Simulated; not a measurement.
Timings for C4H10N: r²SCAN, CCSD(T) and more

C4H10N (SMILES C=[N+](C)CC) has 15 atoms, and is taken here with a charge of +1 and with spin multiplicity 1. A run at the CCSD(T)/def2-SVP level (120 basis functions) took 26 s, on 2 threads of an Intel Xeon at 2.7 GHz.

Neighbour distances: C–N 1.28 to 1.49 Å, C–C 1.52 Å, C–H 1.09 to 1.10 Å. Single points, run with an electronic-structure code. Hardware for each run: 2 threads of an Intel Xeon at 2.7 GHz.

Method   Basis                       Energy (hartree)  Correlation energy (hartree)  Wall time  Notes
MP2      def2-TZVPP (295 functions)  −212.46839        −0.88144                      14 s       5 frozen orbitals
CCSD(T)  def2-SVP (120 functions)    −212.16730        −0.81361                      26 s       5 frozen orbitals

No ratio is drawn from the two times, since the runs differ in settings.

Another geometry was used too. Neighbour distances: C–N 1.27 to 1.45 Å, C–C 1.53 Å, C–H 1.08 to 1.09 Å. Single point, run with an electronic-structure code. Settings: def2-SVP (120 functions); no search from other starts. r²SCAN-D4 took 2.6 s on 2 threads of an Intel Xeon at 2.7 GHz. Result: energy −212.63949 hartree.

The CCSD(T)/def2-SVP run was launched with:
    dft run input.yaml --threads 2 --pin off --max-ram 4350MiB --events-out events.jsonl --progress --plain --runs-dir runs

Each time is the wall time of a single run on a shared host, where other jobs can slow it. The times of the program are those of a development build of December 2026. Unless noted, its times include a search for a lower state from other starts. Results belong to these settings; their convergence is not shown here.
